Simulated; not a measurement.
# What PBE0 and CCSD(T) cost for ZnSi2Cl

ZnSi2Cl has 4 atoms, and is taken here with a charge of +1 and with spin multiplicity 1. A run at the CCSD(T)/def2-TZVP level (159 basis functions) needed 89 s, on 1 thread of an Intel Xeon Platinum 8259CL (Cascade Lake). Every run below took under five minutes.

Neighbour distances: Zn–Si 2.62 Å, Si–Cl 2.27 to 2.35 Å, Si–Si 2.44 Å. Single points, computed with an electronic-structure code. Each run used 1 thread of an Intel Xeon Platinum 8259CL (Cascade Lake).

| Method | Basis | Energy (hartree) | Correlation energy (hartree) | HOMO–LUMO gap (eV) | Wall time | Notes |
| --- | --- | --- | --- | --- | --- | --- |
| PBE0 | def2-TZVPD (183 functions) | −2817.67841 | – | 2.68 | 17 s | also forces |
| CCSD(T) | def2-TZVP (159 functions) | −2815.93400 | −1.02000 | – | 89 s | 20 frozen orbitals |

No cost ratio is given, since the runs differ in settings.

The CCSD(T)/def2-TZVP run was launched with `dft run input.yaml --threads 1 --pin off --max-ram 2610MiB --events-out events.jsonl --progress --plain --runs-dir runs`.

Each time is the wall time of a single run on a shared host, where other jobs can slow it. The program was a development build of December 2026, and later builds may differ in speed. Unless noted, its times include a search for a lower state from other starts. Results belong to these settings; their convergence is not shown here.
